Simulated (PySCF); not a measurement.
# The cost of calculations on C3H6F3OP3

C3H6F3OP3 (SMILES O=P(P)(CP)C(F)=C(F)F) has 16 atoms, and is taken here as neutral and with spin multiplicity 1. An NMR calculation at the PBE0/pcSseg-1 level (221 basis functions) finished in 46 s in PySCF, on 1 thread of an Arm Neoverse V1. Every run below took under five minutes.

Neighbour distances include: P–P 2.22 Å, P–O 1.49 Å, C–P 1.82 to 1.87 Å, C–F 1.30 to 1.34 Å. NMR calculations, run with PySCF 2.14.0 (with in-house routines). Settings: pcSseg-1 (221 functions); density fitting. Hardware for each run: 1 thread of an Arm Neoverse V1.

| Method | Mean C shielding (ppm) | Mean H shielding (ppm) | HOMO–LUMO gap (eV) | Wall time | Notes |
| --- | --- | --- | --- | --- | --- |
| KT3 | 80.2 | 28.50 | 4.72 | 63 s |  |
| PBE0 | 76.6 | 28.11 | 6.82 | 46 s | continuum solvent, dimethylsulfoxide |

No cost ratio is given, since the runs differ in settings.

Each time is the wall time of a single run on a host shared with other jobs, which makes it rough. Results belong to these settings; their convergence is not shown here.
